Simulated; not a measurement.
# C4H4N2O2S: results and run times by method

C4H4N2O2S (SMILES CC(=O)Oc1ncns1) has 13 atoms, and is taken here as neutral and with spin multiplicity 1. A run at the CCSD(T)/def2-SVP level (150 basis functions) took 55 s, on 4 threads of an Arm Neoverse V1. Every run below took under a minute.

Neighbour distances include: N–S 1.68 Å, C–S 1.75 Å, C–O 1.20 to 1.37 Å, C–N 1.30 to 1.37 Å. Single points, computed with an electronic-structure code. Hardware for each run: 4 threads of an Arm Neoverse V1.

| Method | Basis | Energy (hartree) | Correlation energy (hartree) | Wall time | Notes |
| --- | --- | --- | --- | --- | --- |
| MP2 | def2-TZVPP (346 functions) | −811.78254 | −1.65849 | 13 s | 13 frozen orbitals |
| CCSD(T) | def2-SVP (150 functions) | −810.91874 | −1.42527 | 55 s | 13 frozen orbitals |

No cost ratio is given, since the runs differ in settings.

Another geometry was used too. Neighbour distances include: N–S 1.63 Å, C–S 1.75 Å, C–O 1.20 to 1.36 Å, C–N 1.29 to 1.35 Å. Single point, run with an electronic-structure code. Settings: def2-SVP (150 functions); no search from other starts. r²SCAN-D4 took 2.2 s on 4 threads of an Arm Neoverse V1. Result: energy −812.29950 hartree.

The CCSD(T)/def2-SVP run was launched with `dft run input.yaml --threads 4 --pin off --max-ram 7830MiB --events-out events.jsonl --progress --plain --runs-dir runs`.

Each time is the wall time of a single run on a shared host, where other jobs can slow it. The times of the program are those of a development build of December 2026. Unless noted, its times include a search for a lower state from other starts. Results belong to these settings; their convergence is not shown here.
